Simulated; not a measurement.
C3H7NSSi at 2 levels of theory: results, times and hardware

C3H7NSSi has 13 atoms, and is taken here as neutral and with spin multiplicity 1. A geometry optimisation at the B3LYP-D4/def2-SVP level (127 basis functions) took 3.4 min, on 2 threads of an Arm Neoverse N1. Every run below took under five minutes.

Neighbour distances at the start include: Si–S 2.11 Å, C–S 1.85 Å, Si–N 1.71 Å, Si–C 1.82 Å. Geometry optimisations, computed with an electronic-structure code.

Method    Basis                     Energy (hartree)  Dipole (D)  Wall time  Hardware                         Notes
PBE       STO-3G (45 functions)     −850.51114        0.78        87 s       1 thread, AMD EPYC 7R43 (Zen 3)  unrestricted
B3LYP-D4  def2-SVP (127 functions)  −860.68843        1.24        3.4 min    2 threads, Arm Neoverse N1

No cost ratio is given, since the runs differ in hardware and settings.

The B3LYP-D4/def2-SVP run was launched with:
    dft run input.yaml --threads 2 --pin off --max-ram 3072MiB --backend cpu --events-out ev --progress --plain --runs-dir out

Times are wall-clock times, each measured once on a shared host, where other jobs can slow it. The times of the program are those of a development build of December 2026. Unless noted, its times include a search for a lower state from other starts. The results hold for the settings shown, and need not be converged.
